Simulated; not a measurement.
# C4GeN4O4 at 3 levels of theory: results, times and hardware

C4GeN4O4 has 13 atoms, and is taken here with a charge of +1 and with spin multiplicity 2. A run at the PBE0-D4/def2-TZVP level (420 basis functions) took 52 s, on 4 threads of an Arm Neoverse V1. Every run below took under a minute.

Neighbour distances: Ge–N 1.81 Å, C–O 1.18 Å, C–N 1.22 Å. Single points, run with an electronic-structure code. Settings: def2-TZVP (420 functions); unrestricted; no search from other starts. Each run used 4 threads of an Arm Neoverse V1.
- PBE-D4 (started from an earlier run): 17 s; energy −2748.36578 hartree
- PBE0-D4: 52 s; energy −2748.35170 hartree
- r²SCANh-D4 (started from an earlier run): 49 s; energy −2748.96060 hartree

No ratio to PBE-D4 is drawn for PBE0-D4 or r²SCANh-D4, because of different settings or a start from an earlier run.

The PBE0-D4 run was launched with `dft run in.yaml --threads 4 --pin off --events-out ev --progress --plain --max-ram 6963MiB`.

Times are wall-clock times, each measured once on a host shared with other jobs, which makes it rough. The times of the program are those of a development build of December 2026. The results hold for the settings shown, and need not be converged.
